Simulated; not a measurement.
BSiOClF at 2 levels of theory: results, times and hardware

BSiOClF (SMILES F[B-]1(Cl)O[Si]1) has 5 atoms, and is taken here with a charge of −1 and with spin multiplicity 1. A run at the r²SCAN-D4/def2-SVPD level (117 basis functions) took 1.0 s, on 2 threads of an Intel Xeon 6975P-C (Granite Rapids).

Neighbour distances include: B–Cl 1.93 Å, Si–O 1.71 Å, B–Si 1.92 Å, B–F 1.40 Å. Single points, computed with an electronic-structure code. Each one ran with 2 threads of an Intel Xeon 6975P-C (Granite Rapids).

Method     Basis                      Energy (hartree)  HOMO–LUMO gap (eV)  Wall time  Notes
r²SCAN-D4  def2-SVPD (117 functions)  −949.25795        1.47                1.0 s      no search from other starts
HF         STO-3G (33 functions)      −936.42119        –                   0.10 s

No ratio is drawn from the two times, since the runs differ in settings. The highest filled level lies above zero in at least one run, where the extra charge is then held only by the finite basis.

The r²SCAN-D4/def2-SVPD run was launched with:
    dft run input.yaml --threads 2 --pin off --max-ram 4350MiB --events-out events.jsonl --progress --plain --runs-dir runs

Each time is the wall time of a single run on a shared host, where other jobs can slow it. The times of the program are those of a development build of December 2026. Unless noted, its times include a search for a lower state from other starts. The results hold for the settings shown, and need not be converged.
